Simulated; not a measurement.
# C14H6F24: results and run times by method

C14H6F24 has 44 atoms, and is taken here with a charge of −1 and with spin multiplicity 2. A run at the PBE0-D4/def2-SVP level (562 basis functions) needed 16 s, on one NVIDIA H100 GPU and 2 threads of an AMD EPYC 7R13 (Zen 3). Every run below took under a minute.

Neighbour distances: C–F 1.35 to 1.37 Å, C–C 1.51 to 1.58 Å, C–H 1.10 to 1.11 Å. Single points, run with an electronic-structure code. Settings: def2-SVP (562 functions); unrestricted; no search from other starts; density fitting. Each one ran with one NVIDIA H100 GPU and 2 threads of an AMD EPYC 7R13 (Zen 3).

| Method | Energy (hartree) | Wall time | Notes |
| --- | --- | --- | --- |
| PBE-D4 | −2928.22877 | 10 s | started from an earlier run |
| BHLYP-D4 | −2929.82527 | 14 s | started from an earlier run |
| PBE0-D4 | −2928.21027 | 16 s |  |

No ratio to PBE-D4 is drawn for BHLYP-D4 or PBE0-D4, because of different settings or a start from an earlier run. The highest filled level lies above zero in at least one run, where the extra charge is then held only by the finite basis.

The PBE0-D4 run was launched with `dft run in.yaml --threads 2 --pin off --events-out ev --progress --plain --max-ram 32768MiB --backend cuda --devices 0, --max-vram 18GiB`.

Times are wall-clock times, each measured once on a host shared with other jobs, which makes it rough. Other jobs may have used the GPU too. The times of the program are those of a development build of December 2026. Results belong to these settings; their convergence is not shown here.
